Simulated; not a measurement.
# Al2F6: results and run times by method

Al2F6 (SMILES [F][Al-](=[F+])[F+][Al-]([F])([F])[F]) has 8 atoms, and is taken here as neutral and with spin multiplicity 1. A run at the r²SCAN-D4/def2-SVP level (120 basis functions) finished in 1.2 s, on 2 threads of an Intel Xeon Platinum 8581C (Emerald Rapids). Every run below took under ten seconds.

Neighbour distances: Al–F 1.62 to 1.95 Å. Single points, computed with an electronic-structure code. Each one ran with 2 threads of an Intel Xeon Platinum 8581C (Emerald Rapids).

| Method | Basis | Energy (hartree) | HOMO–LUMO gap (eV) | Wall time | Notes |
| --- | --- | --- | --- | --- | --- |
| r²SCAN-D4 | def2-SVP (120 functions) | −1083.45978 | 6.10 | 1.2 s | no search from other starts |
| HF | STO-3G (48 functions) | −1066.55946 | – | 0.30 s |  |

No cost ratio is given, since the runs differ in settings.

The r²SCAN-D4/def2-SVP run was launched with `dft run input.yaml --threads 2 --pin off --max-ram 5220MiB --events-out events.jsonl --progress --plain --runs-dir runs`.

Each time is the wall time of a single run on a host shared with other jobs, which makes it rough. The program was a development build of December 2026, and later builds may differ in speed. Unless noted, its times include a search for a lower state from other starts. The results hold for the settings shown, and need not be converged.
